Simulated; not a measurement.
# Timings for C2H6K: PBE, CCSD(T) and more

C2H6K (SMILES CC.[K+]) has 9 atoms, and is taken here with a charge of +1 and with spin multiplicity 1. A run at the CCSD(T)/def2-TZVPPD level (212 basis functions) finished in 25 s, on 2 threads of an Intel Xeon 6975P-C (Granite Rapids). Every run below took under a minute.

Neighbour distances: C–C 1.52 Å, C–H 1.09 to 1.10 Å. No bond of normal length joins K and C2H6, which come within 3.26 Å. Single points, run with an electronic-structure code. Each one ran with 2 threads of an Intel Xeon 6975P-C (Granite Rapids).

| Method | Basis | Energy (hartree) | Correlation energy (hartree) | Wall time | Notes |
| --- | --- | --- | --- | --- | --- |
| BLYP-D4 | def2-TZVPPD (212 functions) | −679.56671 | – | 2.4 s |  |
| PBE-D4 | def2-TZVPPD (212 functions) | −679.27401 | – | 1.8 s |  |
| B97M-V | def2-TZVPPD (212 functions) | −679.46015 | – | 8.0 s |  |
| r²SCAN-D4 | def2-TZVPPD (212 functions) | −679.52305 | – | 3.4 s |  |
| HF | STO-3G (29 functions) | −671.31947 | – | 0.15 s |  |
| B3LYP-D4 | def2-TZVPPD (212 functions) | −679.64307 | – | 2.4 s |  |
| HSE06-D4 | def2-TZVPPD (212 functions) | −679.32836 | – | 3.3 s |  |
| ωB97M-V | def2-TZVPPD (212 functions) | −679.52595 | – | 7.0 s |  |
| B2PLYP | def2-TZVPPD (212 functions) | −679.38114 | – | 4.1 s | 7 frozen orbitals |
| MP2 | def2-QZVPPD (394 functions) | −678.88072 | −0.59271 | 16 s | 7 frozen orbitals |
| CCSD(T) | def2-TZVPPD (212 functions) | −678.85407 | −0.58127 | 25 s | 7 frozen orbitals |

On like hardware and at like settings, ωB97M-V/def2-TZVPPD took about 3.9 times as long as PBE-D4/def2-TZVPPD, B2PLYP/def2-TZVPPD about 2.3 times and CCSD(T)/def2-TZVPPD about 14 times. No ratio to PBE-D4/def2-TZVPPD is drawn for MP2/def2-QZVPPD, since the runs differ in settings.

The CCSD(T)/def2-TZVPPD run was launched with `dft run in.yaml --threads 2 --pin off --events-out ev --progress --plain --max-ram 5222MiB`.

Times are wall-clock times, each measured once on a shared host, where other jobs can slow it. The times of the program are those of a development build of December 2026. Unless noted, its times include a search for a lower state from other starts. The results hold for the settings shown, and need not be converged.
